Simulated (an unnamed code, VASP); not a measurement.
# CaGa2As2 at 2 levels of theory: results, times and hardware

The system is a crystal of composition CaGa2As2. A relaxation of cell and atoms at the r²SCAN+rVV10 level (10 atoms, 6×6×6 k mesh) finished in 2.7 h in VASP, with 1 MPI rank on an Intel Xeon (Emerald Rapids).

Starting cell: 10 atoms, space group I4/mcm, edges of 6.743 Å, angles of 101.6°, 101.6° and 126.6°, 21.99 Å³ per atom. Relaxation of cell and atoms, run with VASP 6.6.1. Settings: plane waves to 550 eV with PAW (As, Ca_sv, Ga_d); a 6×6×6 k mesh; no spin polarisation. r²SCAN+rVV10 took 2.7 h with 1 MPI rank on an Intel Xeon (Emerald Rapids). Result: relaxed volume 21.99 Å³/atom, no gap.

The time of r²SCAN+rVV10 includes a first relaxation with PBE, which took 87 min.

Starting cell: 10 atoms, space group I4/mcm, edges of 6.754 Å, angles of 115.8°, 115.8° and 97.5°, 22.97 Å³ per atom. Relaxation of cell and atoms, computed with the unnamed code. Further output: fields on a grid. Settings: plane waves to 420 eV with PAW; a 4×4×4 k mesh; no spin polarisation. PBEsol result: relaxed volume 21.99 Å³/atom, no gap.

Each step of the r²SCAN+rVV10 run was launched with `mpirun -np 1 vasp_std > vasp.out`.

Times are wall-clock times, each measured once on a host shared with other jobs, which makes it rough. The unnamed code was a development build of December 2026. Results belong to these settings; their convergence is not shown here.
